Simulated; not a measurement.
How long does B3LYP take for CH2O?

CH2O has 4 atoms, and is taken here as neutral and with spin multiplicity 1. A run at the B3LYP-D4/def2-TZVPP level (90 basis functions) needed 0.45 s, on 2 threads of an Arm Neoverse V1. Every run below took under ten seconds.

Neighbour distances: C–O 1.22 Å, O–H 0.97 Å. No bond of normal length joins CHO and H, which come within 1.72 Å. Single points, computed with an electronic-structure code. Settings: def2-TZVPP (90 functions). Each one ran with 2 threads of an Arm Neoverse V1.

Method     Energy (hartree)  HOMO–LUMO gap (eV)  Wall time
PBE-D4     −114.18253        –                   0.55 s
r²SCAN-D4  −114.23825        –                   1.0 s
B3LYP-D4   −114.30631        –                   0.45 s
PBE0-D4    −114.16230        2.65                0.45 s
ωB97M-V    −114.24541        –                   1.6 s

With matching settings and hardware, ωB97M-V took about 1.6 times as long as r²SCAN-D4. No ratio to r²SCAN-D4 is drawn for B3LYP-D4 or PBE0-D4, because of a very short run.

The B3LYP-D4 run was launched with:
    dft run in.yaml --threads 2 --pin off --events-out ev --progress --plain --max-ram 4352MiB

Each time is the wall time of a single run on a host shared with other jobs, which makes it rough. The program was a development build of December 2026, and later builds may differ in speed. Unless noted, its times include a search for a lower state from other starts. The results hold for the settings shown, and need not be converged.
